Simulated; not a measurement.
# YMo31S63: results and run times by method

The system is a supercell of composition YMo31S63. A run at the HSE06 level (95 atoms, 1×1×1 shifted k mesh) needed 78 s, on one NVIDIA H100 GPU and 4 threads of an AMD EPYC 7R13 (Zen 3). Every run below took under five minutes.

Cell: 95 atoms, edges of 12.489, 12.489 and 12.083 Å, angles of 90°, 90° and 120°, 17.18 Å³ per atom. Single points with forces, run with an electronic-structure code. Settings: a 1×1×1 shifted k mesh; spin-polarised; total moment held. Hardware for each run: one NVIDIA H100 GPU and 4 threads of an AMD EPYC 7R13 (Zen 3).

| Method | Basis | Gap (eV) | Largest force (eV/Å) | Net moment (μB) | Wall time |
| --- | --- | --- | --- | --- | --- |
| r²SCAN | PAW (an earlier set), 500 eV | 0.45 | 0.228 | 1.00 | 12 s |
| HSE06 | PAW (an earlier set), 420 eV | – | 0.592 | – | 78 s |

No ratio is drawn from the two times, since the runs differ in settings. At one k point in this cell, the results of HSE06 may be off.

Each time is the wall time of a single run on a host shared with other jobs, which makes it rough. Other jobs may have used the GPU too. The program was a development build of December 2026, and later builds may differ in speed. With spin, its times can include a search for a lower state. Gaps lie between the cell's highest filled and lowest empty level on the k mesh. The results hold for the settings shown, and need not be converged.
